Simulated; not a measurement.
# What LDA and CCSD(T) cost for Si2Te3

Si2Te3 has 5 atoms, and is taken here as neutral and with spin multiplicity 1. A run at the CCSD(T)/def2-SVP level (114 basis functions) needed 15 s, on 4 threads of an Arm Neoverse V2, building on an earlier run. Every run below took under a minute.

Neighbour distances: Te–Te 2.77 Å, Si–Te 2.32 to 2.85 Å, Si–Si 2.36 Å. Single points, run with an electronic-structure code. Settings: no search from other starts; core potential; started from an earlier run. Hardware for each run: 4 threads of an Arm Neoverse V2.
- LDA (def2-TZVP, 224 functions): 1.6 s; energy −1379.73951 hartree, HOMO–LUMO gap 1.45 eV
- revPBE-D4 (def2-TZVP, 224 functions): 2.5 s; energy −1383.22064 hartree, HOMO–LUMO gap 1.52 eV
- r²SCAN-D4 (def2-TZVP, 224 functions): 6.5 s; energy −1383.43450 hartree, HOMO–LUMO gap 1.73 eV
- PBE0-D4 (def2-TZVP, 224 functions): 5.5 s; energy −1382.97479 hartree, HOMO–LUMO gap 3.06 eV
- CCSD(T) (def2-SVP, 114 functions; 22 frozen orbitals): 15 s; energy −1379.28733 hartree, correlation energy −0.58497 hartree

No ratio to LDA/def2-TZVP is drawn for r²SCAN-D4/def2-TZVP, PBE0-D4/def2-TZVP or CCSD(T)/def2-SVP, because of different settings or a start from an earlier run.

The CCSD(T)/def2-SVP run was launched with `dft run in.yaml --threads 4 --pin off --events-out ev --progress --plain --max-ram 4787MiB`.

Times are wall-clock times, each measured once on a shared host, where other jobs can slow it. The times of the program are those of a development build of December 2026. Results belong to these settings; their convergence is not shown here.
